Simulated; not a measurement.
# How long does r²SCAN take for Pb27Se26I?

The system is a supercell of composition Pb27Se26I with a charge of +1 per cell. A run at the r²SCAN level (54 atoms, 2×2×2 k mesh) needed 5.8 min, on 4 threads of an Arm Neoverse N1.

Starting cell: 54 atoms, edges of 12.985 Å, angles of 60°, 28.67 Å³ per atom. Relaxation of the atoms, computed with an electronic-structure code. Further output: populations and field gradients. Settings: plane waves to 420 eV with PAW; a 2×2×2 k mesh; no spin polarisation. PBE took 6.9 min on 4 threads of an Arm Neoverse N1. Result: gap 0.31 eV.

Cell: 54 atoms, edges of 12.985 Å, angles of 60°, 28.67 Å³ per atom. Its atoms' positions may differ from those above. Single point with forces, stress, populations and field gradients, run with an electronic-structure code. Settings: plane waves to 500 eV with PAW; a 2×2×2 k mesh; no spin polarisation. r²SCAN took 5.8 min on 4 threads of an Arm Neoverse N1. Result: gap 0.59 eV, largest force 0.067 eV/Å.

The r²SCAN run was launched with `dft run input.yaml --threads 4 --pin off --max-ram 10240MiB --backend cpu --events-out ev --progress --plain --runs-dir out`.

Times are wall-clock times, each measured once on a shared host, where other jobs can slow it. The program was a development build of December 2026, and later builds may differ in speed. Gaps lie between the cell's highest filled and lowest empty level on the k mesh. Results belong to these settings; their convergence is not shown here.
